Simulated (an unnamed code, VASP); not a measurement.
Timings for Ga2SbP3: PBEsol and r²SCAN

The system is a crystal of composition Ga2SbP3. A relaxation of cell and atoms at the r²SCAN+rVV10 level (6 atoms, 6×6×6 k mesh) needed 1.8 h in VASP, with 1 MPI rank on an Intel Xeon.

Starting cell: 6 atoms, space group R-3m, edges of 5.668 Å, angles of 54.4°, 18.65 Å³ per atom. Relaxation of cell and atoms, run with VASP 6.6.1. Settings: plane waves to 550 eV with PAW (Ga_d, P, Sb); a 6×6×6 k mesh; no spin polarisation. r²SCAN+rVV10 took 1.8 h with 1 MPI rank on an Intel Xeon. Result: relaxed volume 19.35 Å³/atom, no gap.

The time of r²SCAN+rVV10 includes a first relaxation with PBE, which took 17 min.

Starting cell: 6 atoms, space group R-3m, edges of 5.963 Å, angles of 60.8°, 25.45 Å³ per atom. Relaxation of cell and atoms, computed with the unnamed code. Further output: fields on a grid. Settings: plane waves to 420 eV with PAW; a 4×4×4 k mesh; no spin polarisation; PBEsol. Result: relaxed volume 18.65 Å³/atom, no gap.

Each step of the r²SCAN+rVV10 run was launched with:
    mpirun -np 1 vasp_std > vasp.out

Each time is the wall time of a single run on a host shared with other jobs, which makes it rough. The unnamed code was a development build of December 2026. The results hold for the settings shown, and need not be converged.
